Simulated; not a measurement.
What ωB97 and PBE0 cost for CH6GeOS

CH6GeOS has 10 atoms, and is taken here with a charge of +1 and with spin multiplicity 2. A run at the PBE0/def2-TZVPD level (231 basis functions) took 26 s, on 2 threads of an Arm Neoverse V1. Every run below took under a minute.

Neighbour distances include: Ge–S 2.25 Å, Ge–O 1.79 Å, Ge–C 1.95 Å, Ge–H 1.55 Å. Single point, run with an electronic-structure code. Settings: def2-TZVPD (231 functions); unrestricted. PBE0 took 26 s on 2 threads of an Arm Neoverse V1. Result: energy −2591.37790 hartree.

Another geometry was used too. Neighbour distances include: Ge–S 2.29 Å, Ge–O 1.77 Å, Ge–C 1.92 Å, Ge–H 1.52 Å. The geometry need not be a minimum. Single point with forces, run with an electronic-structure code. Settings: cc-pVDZ (103 functions); unrestricted. ωB97 took 9.5 s on 4 threads of an Arm Neoverse V2. Result: energy −2591.93341 hartree.

The PBE0/def2-TZVPD run was launched with:
    dft run input.yaml --threads 2 --pin off --max-ram 4350MiB --events-out events.jsonl --progress --plain --runs-dir runs

Each time is the wall time of a single run on a host shared with other jobs, which makes it rough. The program was a development build of December 2026, and later builds may differ in speed. Unless noted, its times include a search for a lower state from other starts. The results hold for the settings shown, and need not be converged.
